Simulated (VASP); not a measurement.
# Timings for YB26As27: PBE and r²SCAN

The system is a supercell of composition YB26As27. A run at the r²SCAN level (54 atoms, 2×2×2 k mesh) finished in 42 min in VASP, with 1 MPI rank on an Intel Xeon.

Cell: 54 atoms, edges of 10.134 Å, angles of 60°, 13.63 Å³ per atom. Single points with forces and stress, run with VASP 6.6.1. Settings: a 2×2×2 k mesh; no spin polarisation.
- PBE (plane waves to 520 eV with PAW (As, B, Y_sv)): 9.2 min with 1 MPI rank on an Intel Xeon 6975P-C (Granite Rapids); gap 0.89 eV, pressure 9.2 GPa, largest force 0.034 eV/Å
- r²SCAN (plane waves to 460 eV with PAW (As, B, Y_sv); also field gradients): 42 min with 1 MPI rank on an Intel Xeon; gap 1.11 eV, pressure 7.0 GPa, largest force 0.156 eV/Å

No cost ratio is given, since the runs differ in hardware and settings. The time of r²SCAN includes a first step with PBE, which took 13 min. A busy host probably lengthened the run of PBE.

Each step of the r²SCAN run was launched with `mpirun -np 1 vasp_std > vasp.out`.

Each time is the wall time of a single run on a host shared with other jobs, which makes it rough. Gaps lie between the cell's highest filled and lowest empty level on the k mesh. The results hold for the settings shown, and need not be converged.
